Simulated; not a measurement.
# How long does RPA@PBE take for In5P5?

In5P5 has 10 atoms, and is taken here as neutral and with spin multiplicity 1. A run at the RPA@PBE/def2-SVP level (220 basis functions) finished in 18 s, on 4 threads of an Arm Neoverse V2, building on an earlier run. Every run below took under a minute.

Neighbour distances: In–In 3.25 Å, In–P 2.69 to 3.02 Å, P–P 2.19 to 2.21 Å. Single points, computed with an electronic-structure code. Settings: no search from other starts; core potential; started from an earlier run. Each one ran with 4 threads of an Arm Neoverse V2.
- PBE-D4 (def2-SVP, 220 functions): 7.0 s; energy −2656.49120 hartree, HOMO–LUMO gap 1.27 eV
- r²SCAN-D4 (def2-TZVP, 435 functions): 41 s; energy −2658.03659 hartree, HOMO–LUMO gap 1.38 eV
- PBE0-D4 (def2-SVP, 220 functions): 15 s; energy −2656.58570 hartree, HOMO–LUMO gap 2.47 eV
- MP2 (def2-SVP, 220 functions; 45 frozen orbitals): 16 s; energy −2650.39747 hartree, correlation energy −1.03352 hartree
- RPA@PBE (def2-SVP, 220 functions; 45 frozen orbitals): 18 s; energy −2650.88014 hartree, correlation energy −1.63877 hartree

No ratio to PBE-D4/def2-SVP is drawn for the higher levels, because of different settings or a start from an earlier run.

The RPA@PBE/def2-SVP run was launched with `dft run in.yaml --threads 4 --pin off --events-out ev --progress --plain --max-ram 6963MiB`.

Each time is the wall time of a single run on a host shared with other jobs, which makes it rough. The program was a development build of December 2026, and later builds may differ in speed. Results belong to these settings; their convergence is not shown here.
